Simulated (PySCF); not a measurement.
Timings for C3H4AgN2: BLYP, PBE0 and more

C3H4AgN2 has 10 atoms, and is taken here with a charge of +1 and with spin multiplicity 1. A run at the PBE0-D3(BJ)/def2-TZVP level (219 basis functions) took 25 s in PySCF, on 1 thread of an Arm Neoverse N1.

Neighbour distances include: Ag–C 2.26 Å, N–N 1.33 Å, C–N 1.32 to 1.34 Å, C–C 1.41 to 1.44 Å. Single points, run with PySCF 2.14.0 (with in-house routines). Settings: def2-TZVP (219 functions); density fitting; core potential. Each one ran with 1 thread of an Arm Neoverse N1.

Method        Energy (hartree)  HOMO–LUMO gap (eV)  Wall time
BLYP-D3(BJ)   −372.95073        2.76                48 s
PBE0-D3(BJ)   −372.78341        4.96                25 s
ωB97X-D3(BJ)  −373.17753        9.23                32 s

With matching settings and hardware, PBE0-D3(BJ) took about 0.51 times as long as BLYP-D3(BJ). A ratio under one can come from fewer iterations or a quieter host.

Times are wall-clock times, each measured once on a host shared with other jobs, which makes it rough. The results hold for the settings shown, and need not be converged.
